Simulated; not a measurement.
The cost of calculations on C6H8O

C6H8O (SMILES C=C1CCC(=O)C1) has 15 atoms, and is taken here as neutral and with spin multiplicity 1. A run at the CCSD(T)/def2-SVP level (138 basis functions) needed 76 s, on 2 threads of an Intel Xeon at 2.5 GHz (Skylake/Cascade Lake). Every run below took under five minutes.

Neighbour distances: C–O 1.20 Å, C–C 1.34 to 1.54 Å, C–H 1.09 to 1.11 Å. Single points, run with an electronic-structure code. Each one ran with 2 threads of an Intel Xeon at 2.5 GHz (Skylake/Cascade Lake).

Method   Basis                       Energy (hartree)  Correlation energy (hartree)  Wall time  Notes
MP2      def2-TZVPP (329 functions)  −308.02864        −1.20249                      43 s       7 frozen orbitals
CCSD(T)  def2-SVP (138 functions)    −307.56066        −1.07948                      76 s       7 frozen orbitals

No cost ratio is given, since the runs differ in settings.

Another geometry was used too. Neighbour distances: C–O 1.20 Å, C–C 1.32 to 1.53 Å, C–H 1.08 to 1.09 Å. Single point, computed with an electronic-structure code. Settings: def2-SVP (138 functions); no search from other starts. r²SCAN-D4 took 5.7 s on 2 threads of an Intel Xeon at 2.5 GHz (Skylake/Cascade Lake). Result: energy −308.24734 hartree, HOMO–LUMO gap 4.30 eV.

The CCSD(T)/def2-SVP run was launched with:
    dft run input.yaml --threads 2 --pin off --max-ram 5220MiB --events-out events.jsonl --progress --plain --runs-dir runs

Times are wall-clock times, each measured once on a host shared with other jobs, which makes it rough. The program was a development build of December 2026, and later builds may differ in speed. Unless noted, its times include a search for a lower state from other starts. The results hold for the settings shown, and need not be converged.
